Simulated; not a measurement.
# What HF and r²SCAN cost for BeBSiH2OF

BeBSiH2OF has 7 atoms, and is taken here as neutral and with spin multiplicity 1. A run at the r²SCAN-D4/def2-SVP level (79 basis functions) finished in 1.2 s, on 2 threads of an Arm Neoverse V1. Every run below took under ten seconds.

Neighbour distances include: B–Si 1.95 Å, Be–Si 2.18 Å, B–O 1.19 Å, Be–F 1.48 Å. Single points, run with an electronic-structure code. Hardware for each run: 2 threads of an Arm Neoverse V1.

| Method | Basis | Energy (hartree) | Wall time | Notes |
| --- | --- | --- | --- | --- |
| r²SCAN-D4 | def2-SVP (79 functions) | −505.00423 | 1.2 s | no search from other starts |
| HF | STO-3G (31 functions) | −497.51620 | 0.20 s |  |

No cost ratio is given, since the runs differ in settings.

The r²SCAN-D4/def2-SVP run was launched with `dft run input.yaml --threads 2 --pin off --max-ram 4350MiB --events-out events.jsonl --progress --plain --runs-dir runs`.

Times are wall-clock times, each measured once on a shared host, where other jobs can slow it. The times of the program are those of a development build of December 2026. Unless noted, its times include a search for a lower state from other starts. Results belong to these settings; their convergence is not shown here.
